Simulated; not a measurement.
# What HF and r²SCAN cost for C8H7B

C8H7B (SMILES C#CC=C1C=CBC=C1) has 16 atoms, and is taken here as neutral and with spin multiplicity 1. A run at the r²SCAN-D4/def2-SVP level (161 basis functions) needed 2.4 s, on 4 threads of an Arm Neoverse V1. Every run below took under ten seconds.

Neighbour distances: C–C 1.20 to 1.45 Å, B–C 1.54 Å, C–H 1.05 to 1.09 Å, B–H 1.17 Å. Single points, run with an electronic-structure code. Each run used 4 threads of an Arm Neoverse V1.
- r²SCAN-D4 (def2-SVP, 161 functions; no search from other starts): 2.4 s; energy −333.35954 hartree
- HF (STO-3G, 52 functions): 0.24 s; energy −327.53159 hartree

No ratio is drawn from the two times, since the runs differ in settings.

The r²SCAN-D4/def2-SVP run was launched with `dft run input.yaml --threads 4 --pin off --max-ram 7830MiB --events-out events.jsonl --progress --plain --runs-dir runs`.

Each time is the wall time of a single run on a host shared with other jobs, which makes it rough. The times of the program are those of a development build of December 2026. Unless noted, its times include a search for a lower state from other starts. The results hold for the settings shown, and need not be converged.
